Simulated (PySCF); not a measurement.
# The cost of calculations on C3H7FSe

C3H7FSe (SMILES C[Se]C(C)F) has 12 atoms, and is taken here as neutral and with spin multiplicity 1. A TDDFT calculation at the PBE0/def2-SVPD level (180 basis functions) needed 22 s in PySCF, on 1 thread of an Intel Xeon Platinum 8175M (Skylake).

Neighbour distances: C–Se 1.95 to 1.99 Å, C–F 1.37 Å, C–C 1.51 Å, C–H 1.09 to 1.10 Å. TDDFT calculations with polarisability, run with PySCF 2.14.0 (with in-house routines). Settings: density fitting. Each one ran with 1 thread of an Intel Xeon Platinum 8175M (Skylake).
- CAM-B3LYP (pcSseg-1, 144 functions; 6 singlets): 25 s; lowest singlet excitation 4.90 eV, HOMO–LUMO gap 8.98 eV
- PBE0 (def2-SVPD, 180 functions; 6 singlets and 2 triplets): 22 s; lowest singlet excitation 4.74 eV, HOMO–LUMO gap 6.29 eV

No cost ratio is given, since the runs differ in settings.

Times are wall-clock times, each measured once on a shared host, where other jobs can slow it. Results belong to these settings; their convergence is not shown here.
